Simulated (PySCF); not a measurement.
# What LDA and CCSD(T) cost for HO2

HO2 has 3 atoms, and is taken here with a charge of −1 and with spin multiplicity 3, which need not be its ground state. A run at the CCSD(T)/aug-cc-pVTZ level (115 basis functions) needed 3.8 min in PySCF, on 1 thread of an Arm Neoverse V1. Every run below took under five minutes.

Neighbour distances: O–O 1.30 Å, O–H 0.98 Å. Single points, computed with PySCF 2.14.0 (with in-house routines). Settings: unrestricted.

| Method | Basis | Energy (hartree) | Correlation energy (hartree) | Wall time | Hardware | Notes |
| --- | --- | --- | --- | --- | --- | --- |
| LDA | aug-cc-pVTZ (115 functions) | −149.89368 | – | 1.8 s | 1 thread, Arm Neoverse V1 | density fitting |
| r²SCAN-D3(BJ) | ma-def2-TZVP (76 functions) | −150.84670 | – | 3.4 s | 1 thread, AMD EPYC 7B13 (Zen 3) | density fitting |
| HF | aug-cc-pVTZ (115 functions) | −150.21108 | – | 0.59 s | 1 thread, Arm Neoverse V1 | density fitting |
| HSE06 | ma-def2-TZVP (76 functions) | −150.77440 | – | 2.5 s | 1 thread, AMD EPYC 7B13 (Zen 3) | density fitting |
| PBE0-D3(BJ) | ma-def2-TZVP (76 functions) | −150.76082 | – | 1.1 s | 1 thread, Arm Neoverse V1 | density fitting |
| MP2 | aug-cc-pVTZ (115 functions) | −150.67031 | −0.45923 | 4.1 s | 1 thread, Arm Neoverse V1 | 2 frozen orbitals |
| CCSD(T) | aug-cc-pVTZ (115 functions) | −150.70494 | −0.49385 | 3.8 min | 1 thread, Arm Neoverse V1 | 2 frozen orbitals |

With matching settings and hardware, CCSD(T)/aug-cc-pVTZ took about 55 times as long as MP2/aug-cc-pVTZ. The highest filled level lies above zero in at least one run, where the extra charge is then held only by the finite basis. MP2/aug-cc-pVTZ gives 93 % of the correlation energy of CCSD(T)/aug-cc-pVTZ. The T1 diagnostic reaches 0.050, so coupled cluster is less dependable here than usual.

Each time is the wall time of a single run on a shared host, where other jobs can slow it. The results hold for the settings shown, and need not be converged.
